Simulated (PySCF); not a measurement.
# What B97-2 and PBE0 cost for C8H10BF

C8H10BF (SMILES CB(C)c1ccc(F)cc1) has 20 atoms, and is taken here as neutral and with spin multiplicity 1. An NMR calculation at the PBE0/pcSseg-1 level (220 basis functions) took 46 s in PySCF, on 1 thread of an Arm Neoverse V2.

Neighbour distances: C–F 1.33 Å, C–C 1.39 to 1.41 Å, B–C 1.57 to 1.58 Å, C–H 1.09 to 1.11 Å. NMR calculations, run with PySCF 2.14.0 (with in-house routines). Settings: pcSseg-1 (220 functions); density fitting. Each one ran with 1 thread of an Arm Neoverse V2.

| Method | Mean C shielding (ppm) | Mean H shielding (ppm) | HOMO–LUMO gap (eV) | Wall time | Notes |
| --- | --- | --- | --- | --- | --- |
| B97-2 | 77.9 | 27.57 | 5.59 | 35 s |  |
| PBE0 | 76.1 | 27.42 | 5.84 | 46 s | also field gradients and fields on a grid |

No cost ratio is given, since the runs differ in settings.

Each time is the wall time of a single run on a host shared with other jobs, which makes it rough. The results hold for the settings shown, and need not be converged.
